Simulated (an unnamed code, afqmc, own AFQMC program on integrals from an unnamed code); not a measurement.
# What PBE cost for PdGe

PdGe has 2 atoms, and is taken here with a charge of +1 and with spin multiplicity 2.

Neighbour distances: Pd–Ge 2.19 Å. Single points, computed with the unnamed code. Settings: unrestricted; core potential.

| Method | Basis | Energy (hartree) | Correlation energy (hartree) | Wall time | Hardware | Notes |
| --- | --- | --- | --- | --- | --- | --- |
| LDA | def2-SVP (63 functions) | −2200.95186 | – | 5.5 s | 1 thread, Arm Neoverse V2 |  |
| PBE | def2-SVP (63 functions) | −2204.04447 | – | 12 s | 1 thread, Arm Neoverse V2 |  |
| r²SCAN | def2-SVP (63 functions) | −2204.36580 | – | 17 s | 1 thread, Arm Neoverse V2 | also forces |
| HF | def2-SVP (63 functions) | −2201.84381 | – | 11 s | 1 thread, Arm Neoverse V2 |  |
| B3LYP | def2-SVP (63 functions) | −2204.42009 | – | 4.2 s | 1 thread, Arm Neoverse V2 |  |
| CAM-B3LYP | def2-SVP (63 functions) | −2204.39964 | – | 4.8 s | 1 thread, Arm Neoverse V2 |  |
| ωB97M-V | def2-SVP (63 functions) | −2204.13655 | – | 24 s | 1 thread, Arm Neoverse V2 | also forces |
| B2PLYP | def2-SVP (63 functions) | −2203.70139 | – | 8.0 s | 1 thread, Arm Neoverse V2 | 18 frozen orbitals |
| MP2 | def2-SVP (63 functions) | −2202.15552 | −0.31171 | 15 s | 1 thread, Arm Neoverse V2 | 18 frozen orbitals |
| RPA@PBE | def2-SVP (63 functions) | −2202.25768 | −0.46093 | 19 s | 1 thread, Arm Neoverse V2 | 18 frozen orbitals |
| CCSD(T) | def2-TZVPP (104 functions) | −2202.59654 | −0.45313 | 24 s | 1 × NVIDIA H100 + 1 thread, AMD EPYC 7R13 (Zen 3) | 18 frozen orbitals |
| CCSD(T) | def2-QZVPP (177 functions) | −2202.67157 | −0.48466 | 43 s | 1 × NVIDIA H100 + 1 thread, AMD EPYC 7R13 (Zen 3) | 18 frozen orbitals |
| CCSDT(Q) | def2-SVP (63 functions) | −2202.16873 | −0.32491 | 3.5 min | 1 thread, Arm Neoverse V2 | 18 frozen orbitals |

No ratio to PBE/def2-SVP is drawn for the higher levels, because of different hardware or settings or searches for a lower state. The T1 diagnostic reaches 0.051, so coupled cluster is less dependable here than usual.

The geometry is the same as above. Single point, run with afqmc (an in-house AFQMC program). Settings: def2-TZVP (88 functions); unrestricted; 13 correlated electrons; integrals made beforehand. AFQMC/HF (phaseless, with the HF trial state; statistical error 1.13 millihartree) result: energy −2202.51857 hartree.

The AFQMC/HF/def2-TZVP run was launched with `afqmc ham --method phaseless --trial hf --walkers 2900 --populations 20 --least-time 40 --time-step 0.005 --steps-per-block 20 --equilibration-blocks 160 --max-blocks 4000 --target-error 0.0010500000000000002 --factor-cut 1e-05 --start spin_pure --seed 1211 --taylor-order 6`.

Each time is the wall time of a single run on a host shared with other jobs, which makes it rough. Other jobs may have used the GPU too. The unnamed code was a development build of December 2026, and later builds may differ in speed. Unless noted, its times include a search for a lower state from other starts. The results hold for the settings shown, and need not be converged.
